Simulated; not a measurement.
What r²SCAN and CCSD(T) cost for CH4S2Si

CH4S2Si (SMILES C[Si](=S)S) has 8 atoms, and is taken here as neutral and with spin multiplicity 1. A run at the CCSD(T)/def2-SVP level (88 basis functions) took 13 s, on 1 thread of an AMD EPYC (Zen 3). Every run below took under a minute.

Neighbour distances: Si–S 1.95 to 2.12 Å, Si–C 1.86 Å, S–H 1.35 Å, C–H 1.10 Å. Single points, run with an electronic-structure code. Each one ran with 1 thread of an AMD EPYC (Zen 3).

Method   Basis                       Energy (hartree)  Correlation energy (hartree)  HOMO–LUMO gap (eV)  Dipole (D)  Wall time  Notes
PBE0     def2-TZVPD (208 functions)  −1126.06064       –                             5.35                3.05        43 s       also forces
MP2      def2-TZVPP (213 functions)  −1124.94383       −0.63476                      –                   –           21 s       16 frozen orbitals
CCSD(T)  def2-SVP (88 functions)     −1124.43833       −0.55587                      –                   –           13 s       16 frozen orbitals

No ratio to PBE0/def2-TZVPD is drawn for MP2/def2-TZVPP or CCSD(T)/def2-SVP, since the runs differ in settings. A busy host probably lengthened the run of PBE0/def2-TZVPD.

Another geometry was used too. Neighbour distances: Si–S 1.99 to 2.15 Å, Si–C 1.89 Å, S–H 1.32 Å, C–H 1.09 Å. Single point, computed with an electronic-structure code. Settings: def2-SVP (88 functions); no search from other starts. r²SCAN-D4 took 6.3 s on 1 thread of an AMD EPYC (Zen 3). Result: energy −1125.98307 hartree.

The CCSD(T)/def2-SVP run was launched with:
    dft run input.yaml --threads 1 --pin off --max-ram 2610MiB --events-out events.jsonl --progress --plain --runs-dir runs

Times are wall-clock times, each measured once on a shared host, where other jobs can slow it. The program was a development build of December 2026, and later builds may differ in speed. Unless noted, its times include a search for a lower state from other starts. The results hold for the settings shown, and need not be converged.
